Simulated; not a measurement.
# What PBE and CCSD(T) cost for CH3Si

CH3Si has 5 atoms, and is taken here with a charge of −1 and with spin multiplicity 1. A run at the CCSD(T)/def2-TZVPPD level (136 basis functions) took 7.0 s, on 2 threads of an Arm Neoverse V1. Every run below took under ten seconds.

Neighbour distances: Si–C 1.71 Å, Si–H 1.50 to 1.53 Å, C–H 1.10 Å. Single points, run with an electronic-structure code. Settings: def2-TZVPPD (136 functions). Hardware for each run: 2 threads of an Arm Neoverse V1.

| Method | Energy (hartree) | Correlation energy (hartree) | HOMO–LUMO gap (eV) | Wall time | Notes |
| --- | --- | --- | --- | --- | --- |
| PBE-D4 | −329.12799 | – | – | 1.0 s |  |
| r²SCAN-D4 | −329.27527 | – | – | 2.0 s |  |
| B3LYP-D4 | −329.36155 | – | – | 1.4 s |  |
| PBE0-D4 | −329.15274 | – | 4.44 | 1.2 s |  |
| ωB97M-V | −329.27792 | – | – | 4.7 s |  |
| CCSD(T) | −328.79284 | −0.35624 | – | 7.0 s | 6 frozen orbitals |

At the same numerical settings on the same kind of machine, r²SCAN-D4 took about 2.0 times as long as PBE-D4, ωB97M-V about 4.7 times and CCSD(T) about 7.0 times.

The CCSD(T) run was launched with `dft run in.yaml --threads 2 --pin off --events-out ev --progress --plain --max-ram 4352MiB`.

Times are wall-clock times, each measured once on a host shared with other jobs, which makes it rough. The program was a development build of December 2026, and later builds may differ in speed. Unless noted, its times include a search for a lower state from other starts. Results belong to these settings; their convergence is not shown here.
